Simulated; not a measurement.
# Timings for WNH2: PBE, CCSDT(Q) and more

WNH2 has 4 atoms, and is taken here as neutral and with spin multiplicity 4, which need not be its ground state. A run at the CCSDT(Q)/def2-SVP level (56 basis functions) finished in 2.5 min, on 1 thread of an AMD EPYC 7R43 (Zen 3).

Neighbour distances: W–N 1.96 Å, N–H 1.01 Å. Single points, run with an electronic-structure code. Settings: unrestricted; core potential.

| Method | Basis | Energy (hartree) | Correlation energy (hartree) | Wall time | Hardware | Notes |
| --- | --- | --- | --- | --- | --- | --- |
| PBE | def2-SVP (56 functions) | −122.85086 | – | 17 s | 1 thread, AMD EPYC 7R43 (Zen 3) |  |
| r²SCAN | def2-SVP (56 functions) | −122.88111 | – | 39 s | 1 thread, AMD EPYC 7R43 (Zen 3) |  |
| HF | def2-SVP (56 functions) | −121.90093 | – | 3.6 s | 1 thread, AMD EPYC 7R43 (Zen 3) |  |
| B3LYP | def2-SVP (56 functions) | −122.90898 | – | 3.0 s | 1 thread, AMD EPYC 7R43 (Zen 3) |  |
| PBE0 | def2-SVP (56 functions) | −122.80427 | – | 3.9 s | 1 thread, AMD EPYC 7R43 (Zen 3) |  |
| ωB97M-V | def2-SVP (56 functions) | −122.76450 | – | 14 s | 1 thread, AMD EPYC 7R43 (Zen 3) |  |
| B2PLYP | def2-SVP (56 functions) | −122.61696 | – | 3.7 s | 1 thread, AMD EPYC 7R43 (Zen 3) | 5 frozen orbitals |
| RPA@PBE | def2-SVP (56 functions) | −122.33999 | −0.48226 | 16 s | 1 thread, AMD EPYC 7R43 (Zen 3) | 5 frozen orbitals |
| CCSD(T) | def2-SVP (56 functions) | −122.20364 | −0.30271 | 14 s | 1 thread, AMD EPYC 7R43 (Zen 3) | 5 frozen orbitals |
| CCSD(T) | def2-TZVPP (115 functions) | −122.36114 | −0.37849 | 39 s | 1 × NVIDIA H100 + 2 threads, AMD EPYC 7R13 (Zen 3) | 5 frozen orbitals; also forces |
| CCSDT(Q) | def2-SVP (56 functions) | −122.20673 | −0.30580 | 2.5 min | 1 thread, AMD EPYC 7R43 (Zen 3) | 5 frozen orbitals |

No ratio to PBE/def2-SVP is drawn for the higher levels, because of different hardware or settings or searches for a lower state. ⟨S²⟩ of the unrestricted determinant reaches 4.34, against 3.75 for a pure spin state. CCSDT(Q)/def2-SVP lies 3.09 millihartree below CCSD(T)/def2-SVP. The T1 diagnostic reaches 0.075, so coupled cluster is less dependable here than usual.

The CCSDT(Q)/def2-SVP run was launched with `dft run in.yaml --threads 1 --pin off --events-out ev --progress --plain --max-ram 2393MiB`.

Times are wall-clock times, each measured once on a host shared with other jobs, which makes it rough. Other jobs may have used the GPU too. The times of the program are those of a development build of December 2026. Unless noted, its times include a search for a lower state from other starts. Results belong to these settings; their convergence is not shown here.
